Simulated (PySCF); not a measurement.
How long does ωB97X take for C4CeO8?

C4CeO8 has 13 atoms, and is taken here as neutral and with spin multiplicity 1. A run at the ωB97X level (198 basis functions) needed 63 s in PySCF, on 4 threads of an Intel Xeon at 2.5 GHz (Skylake/Cascade Lake), building on an earlier run.

Neighbour distances: Ce–O 2.15 Å, Ce–C 3.08 Å, C–O 1.20 to 1.37 Å, C–C 1.60 Å. Single points with forces, run with PySCF 2.14.0. Settings: Ce lcecp-2-SVP with ECP46, O def2-SVP, C def2-SVP (198 functions); density fitting; started from an earlier run. Each run used 4 threads of an Intel Xeon at 2.5 GHz (Skylake/Cascade Lake).

Method  Energy (hartree)  HOMO–LUMO gap (eV)  Wall time
PBE     −791.71025        2.92                40 s
revPBE  −792.28632        2.93                40 s
M06-L   −792.35146        3.37                60 s
ωB97X   −792.22551        9.44                63 s

No ratio to PBE is drawn for M06-L or ωB97X, because of a start from an earlier run.

The ωB97X run was launched with:
    OMP_NUM_THREADS=4 python run.py

Times are wall-clock times, each measured once on a host shared with other jobs, which makes it rough. The results hold for the settings shown, and need not be converged.
